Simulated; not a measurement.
# What HF and r²SCAN cost for LiGeSiH3ClF

LiGeSiH3ClF has 8 atoms, and is taken here as neutral and with spin multiplicity 1. A run at the r²SCAN-D4/def2-SVP level (106 basis functions) took 2.2 s, on 2 threads of an Arm Neoverse V2. Every run below took under ten seconds.

Neighbour distances include: Ge–Si 2.43 Å, Li–Ge 2.86 Å, Si–Cl 2.12 Å, Si–F 1.63 Å. Single points, computed with an electronic-structure code. Hardware for each run: 2 threads of an Arm Neoverse V2.
- r²SCAN-D4 (def2-SVP, 106 functions; no search from other starts): 2.2 s; energy −2935.28003 hartree
- HF (STO-3G, 49 functions): 0.22 s; energy −2899.11653 hartree

No cost ratio is given, since the runs differ in settings.

The r²SCAN-D4/def2-SVP run was launched with `dft run input.yaml --threads 2 --pin off --max-ram 4350MiB --events-out events.jsonl --progress --plain --runs-dir runs`.

Each time is the wall time of a single run on a shared host, where other jobs can slow it. The times of the program are those of a development build of December 2026. Unless noted, its times include a search for a lower state from other starts. The results hold for the settings shown, and need not be converged.
